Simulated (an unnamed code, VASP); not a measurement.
# The cost of calculations on CuI

The system is a crystal of composition CuI. A run at the G₀W₀+BSE@PBE level (2 atoms, 3×3×3 k mesh) took 9.7 s in VASP, with 4 MPI ranks on an Intel Xeon 6975P-C (Granite Rapids).

Cell: 2 atoms, space group F-43m, edges of 4.287 Å, angles of 60°, 27.86 Å³ per atom. Single points, run with VASP 6.6.1. Settings: no spin polarisation.

| Method | Basis | k mesh | Gap (eV) | Lowest direct exciton (eV) | Pressure (GPa) | Wall time | Hardware | Notes |
| --- | --- | --- | --- | --- | --- | --- | --- | --- |
| PBE | PAW (Cu, I), 520 eV | 4×4×4 | 1.14 | – | 0.5 | 12 s | 1 MPI rank, Intel Xeon Platinum 8259CL (Cascade Lake) |  |
| r²SCAN | PAW (Cu, I), 520 eV | 8×8×8 | 1.61 | – | −0.9 | 2.0 min | 1 MPI rank, Intel Xeon Platinum 8259CL (Cascade Lake) |  |
| HF | PAW (Cu, I), 520 eV | 4×4×4 | 9.85 | – | 8.3 | 13 min | 1 MPI rank, Intel Xeon Platinum 8259CL (Cascade Lake) |  |
| HSE06 | PAW (Cu, I), 520 eV | 4×4×4 | 2.59 | – | 0.7 | 6.6 min | 1 MPI rank, Intel Xeon Platinum 8259CL (Cascade Lake) |  |
| HSE06 | PAW (Cu, I), 520 eV | 5×5×5 | 2.58 | – | 0.5 | 13 min | 1 × NVIDIA H100 + 1 MPI rank, AMD EPYC 7R13 (Zen 3) |  |
| PBE0 | PAW (Cu, I), 520 eV | 4×4×4 | 3.31 | – | 0.4 | 5.5 min | 1 MPI rank, Intel Xeon Platinum 8488C (Sapphire Rapids) |  |
| r²SCANh | PAW (Cu, I), 520 eV | 4×4×4 | 2.42 | – | −0.4 | 14 min | 1 MPI rank, Intel Xeon Platinum 8259CL (Cascade Lake) |  |
| G₀W₀@LDA | PAW (Cu_GW, I_GW), 500 eV | 4×4×4 | 2.14 | – | – | 3.2 min | 4 MPI ranks, Intel Xeon Platinum 8259CL (Cascade Lake) | 241 bands; screening to 150 eV; PRECFOCK = Fast |
| G₀W₀@PBE | PAW (Cu_GW, I_GW), 450 eV | 4×4×4 | 2.08 | – | – | 3.5 min | 4 MPI ranks, Intel Xeon 6975P-C (Granite Rapids) | 544 bands; screening to 200 eV |
| evGW₀@PBE | PAW (Cu_GW, I_GW), 500 eV | 4×4×4 | 2.42 | – | – | 6.4 min | 4 MPI ranks, Intel Xeon Platinum 8559C (Emerald Rapids) | 196 bands; screening to 130 eV; 4 iterations; PRECFOCK = Fast |
| G₀W₀+BSE@PBE | PAW (Cu_GW, I_GW), 200 eV | 3×3×3 | 3.27 | 2.85 | – | 9.7 s | 4 MPI ranks, Intel Xeon 6975P-C (Granite Rapids) | 41 bands; screening to 100 eV; BSE over 4 filled and 4 empty bands; PRECFOCK = Fast in GW |

No ratio to PBE is drawn for the higher levels, because of different hardware or settings or possibly different loads on the hosts. The gap is 1.45 eV wider with HSE06 (CPU) than with PBE. The 2.14 eV of G₀W₀@LDA is a quasiparticle gap; its starting point has 0.96 eV. The exciton of G₀W₀+BSE@PBE is to be compared with that run's direct quasiparticle gap of 3.27 eV. The times of r²SCAN, HF, HSE06 (CPU), HSE06 (GPU), PBE0 and r²SCANh include a first step with PBE, which took 30 s, 7.8 s, 7.6 s, 17 s, 8.9 s and 18 s. Of the 9.7 s for G₀W₀+BSE@PBE, the GW step itself took 2.8 s and the BSE step took 1.0 s.

The starting cell is the same as above. Relaxations of cell and atoms, computed with the unnamed code. Settings: no spin polarisation.

| Method | Basis | k mesh | Relaxed volume (Å³/atom) | Gap (eV) |
| --- | --- | --- | --- | --- |
| PBE-D4 | PAW, 420 eV | 8×8×8 | 26.60 | 1.25 |
| r²SCAN | PAW, 500 eV | 8×8×8 | 27.32 | 1.67 |
| HF | PAW, 420 eV | 4×4×4 | 36.67 | 9.41 |
| PBE0 | PAW, 420 eV | 4×4×4 | 28.37 | 3.29 |

No ratio to PBE-D4 is drawn for r²SCAN or PBE0, since the runs differ in hardware or settings.

Each step of the G₀W₀+BSE@PBE run was launched with `mpirun -np 4 vasp_std > vasp.out`.

Times are wall-clock times, each measured once on a shared host, where other jobs can slow it. Other jobs may have used the GPU too. The unnamed code was a development build of December 2026. Gaps are read on the k mesh, which can miss the band edges. Results belong to these settings; their convergence is not shown here.
